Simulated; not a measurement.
# What r²SCAN and CCSD(T) cost for GeSi2NH8Br

GeSi2NH8Br (SMILES [SiH3][N]([GeH3])[SiH2]Br) has 13 atoms, and is taken here as neutral and with spin multiplicity 1. A run at the CCSD(T)/def2-SVP level (154 basis functions) took 1.7 min, on 2 threads of an Intel Xeon at 2.5 GHz (Skylake/Cascade Lake). Every run below took under five minutes.

Neighbour distances include: Si–Br 2.26 Å, Ge–N 1.89 Å, Si–N 1.74 to 1.77 Å, Ge–H 1.54 Å. Single points, computed with an electronic-structure code. Each run used 2 threads of an Intel Xeon at 2.5 GHz (Skylake/Cascade Lake).

| Method | Basis | Energy (hartree) | Correlation energy (hartree) | Wall time | Notes |
| --- | --- | --- | --- | --- | --- |
| MP2 | def2-TZVPP (323 functions) | −5285.91010 | −0.99891 | 41 s | 29 frozen orbitals |
| CCSD(T) | def2-SVP (154 functions) | −5284.96138 | −0.90799 | 1.7 min | 29 frozen orbitals |

No ratio is drawn from the two times, since the runs differ in settings.

Another geometry was used too. Neighbour distances include: Si–Br 2.21 Å, Ge–N 1.84 Å, Si–N 1.72 to 1.75 Å, Ge–H 1.49 to 1.50 Å. Single point, run with an electronic-structure code. Settings: def2-SVP (154 functions); no search from other starts. r²SCAN-D4 took 7.9 s on 2 threads of an Intel Xeon at 2.5 GHz (Skylake/Cascade Lake). Result: energy −5288.89542 hartree, HOMO–LUMO gap 6.02 eV.

The CCSD(T)/def2-SVP run was launched with `dft run input.yaml --threads 2 --pin off --max-ram 5220MiB --events-out events.jsonl --progress --plain --runs-dir runs`.

Each time is the wall time of a single run on a shared host, where other jobs can slow it. The times of the program are those of a development build of December 2026. Unless noted, its times include a search for a lower state from other starts. The results hold for the settings shown, and need not be converged.
